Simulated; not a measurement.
The cost of calculations on In7P7H20

In7P7H20 has 34 atoms, and is taken here as neutral and with spin multiplicity 1. A run at the PBE0-D4/def2-TZVP level (729 basis functions) finished in 14 s, on one NVIDIA H100 GPU and 2 threads of an AMD EPYC 7R13 (Zen 3), building on an earlier run. Every run below took under a minute.

Neighbour distances: In–P 2.55 to 2.70 Å, In–H 1.73 to 1.74 Å, P–H 1.43 to 1.44 Å. Single points, computed with an electronic-structure code. Settings: def2-TZVP (729 functions); no search from other starts; density fitting; core potential; started from an earlier run. Hardware for each run: one NVIDIA H100 GPU and 2 threads of an AMD EPYC 7R13 (Zen 3).

Method     Energy (hartree)  HOMO–LUMO gap (eV)  Dipole (D)  Wall time  Notes
PBE-D4     −3731.66845       3.45                –           8.5 s
r²SCAN-D4  −3733.08170       3.87                –           11 s
PBE0-D4    −3731.89327       5.15                10.89       14 s       also forces

No ratio to PBE-D4 is drawn for r²SCAN-D4 or PBE0-D4, because of different settings or a start from an earlier run.

The PBE0-D4 run was launched with:
    dft run in.yaml --threads 2 --pin off --events-out ev --progress --plain --max-ram 32768MiB --backend cuda --devices 0, --max-vram 18GiB

Times are wall-clock times, each measured once on a host shared with other jobs, which makes it rough. Other jobs may have used the GPU too. The program was a development build of December 2026, and later builds may differ in speed. The results hold for the settings shown, and need not be converged.
